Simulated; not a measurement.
How long does HSE06 take for In33O48?

The system is a supercell of composition In33O48 with a charge of −1 per cell. A run at the HSE06 level (81 atoms, 1×1×1 shifted k mesh) needed 42 s, on one NVIDIA GB300 GPU and 8 threads of an Arm Neoverse V2.

Cell: 81 atoms, edges of 10.161 Å, angles of 90°, 12.95 Å³ per atom. Single point with forces, populations and analysis of states, computed with an electronic-structure code. Settings: plane waves to 420 eV with PAW; a 1×1×1 shifted k mesh; no spin polarisation; symmetry off. HSE06 took 42 s on one NVIDIA GB300 GPU and 8 threads of an Arm Neoverse V2. Result: gap 1.04 eV, largest force 0.249 eV/Å.

At one k point in this cell, the results of HSE06 may be off.

Starting cell: 81 atoms, edges of 10.161 Å, angles of 90°, 12.95 Å³ per atom. Its atoms' positions may differ from those above. Relaxation of the atoms, run with an electronic-structure code. Further output: populations. Settings: plane waves to 420 eV with PAW; a 1×1×1 shifted k mesh; no spin polarisation; symmetry off. PBEsol took 15 s on one NVIDIA GB300 GPU and 8 threads of an Arm Neoverse V2. Result: gap 0.65 eV.

The HSE06 run was launched with:
    dft run in.yaml --threads 8 --pin off --max-ram 118750MiB --runs-dir r --events-out ev --progress --plain --backend cuda --devices 0,

Times are wall-clock times, each measured once on a host shared with other jobs, which makes it rough. Other jobs may have used the GPU too. The program was a development build of December 2026, and later builds may differ in speed. Gaps lie between the cell's highest filled and lowest empty level on the k mesh. The results hold for the settings shown, and need not be converged.
